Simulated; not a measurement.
# Al2H3OCl at 6 levels of theory: results, times and hardware

Al2H3OCl has 7 atoms, and is taken here as neutral and with spin multiplicity 1. A run at the CCSD(T)/def2-TZVPP level (199 basis functions) needed 47 s, on 2 threads of an Arm Neoverse V2. Every run below took under a minute.

Neighbour distances: Al–Cl 2.22 Å, Al–O 1.69 Å, O–H 0.95 Å, H–H 0.75 Å. No bond of normal length joins AlHO, AlCl and H2, which come within 3.10 Å. Single points, run with an electronic-structure code. Settings: def2-TZVPP (199 functions). Each run used 2 threads of an Arm Neoverse V2.

| Method | Energy (hartree) | Correlation energy (hartree) | HOMO–LUMO gap (eV) | Wall time | Notes |
| --- | --- | --- | --- | --- | --- |
| PBE-D4 | −1021.68278 | – | – | 2.2 s |  |
| r²SCAN-D4 | −1022.08833 | – | – | 4.8 s |  |
| B3LYP-D4 | −1022.29720 | – | – | 2.9 s |  |
| PBE0-D4 | −1021.75809 | – | 4.23 | 3.3 s |  |
| ωB97M-V | −1022.14184 | – | – | 9.5 s |  |
| CCSD(T) | −1020.72631 | −0.65330 | – | 47 s | 16 frozen orbitals |

With matching settings and hardware, r²SCAN-D4 took about 2.2 times as long as PBE-D4, ωB97M-V about 4.3 times and CCSD(T) about 21 times.

The CCSD(T) run was launched with `dft run in.yaml --threads 2 --pin off --events-out ev --progress --plain --max-ram 4352MiB`.

Times are wall-clock times, each measured once on a shared host, where other jobs can slow it. The program was a development build of December 2026, and later builds may differ in speed. Unless noted, its times include a search for a lower state from other starts. Results belong to these settings; their convergence is not shown here.
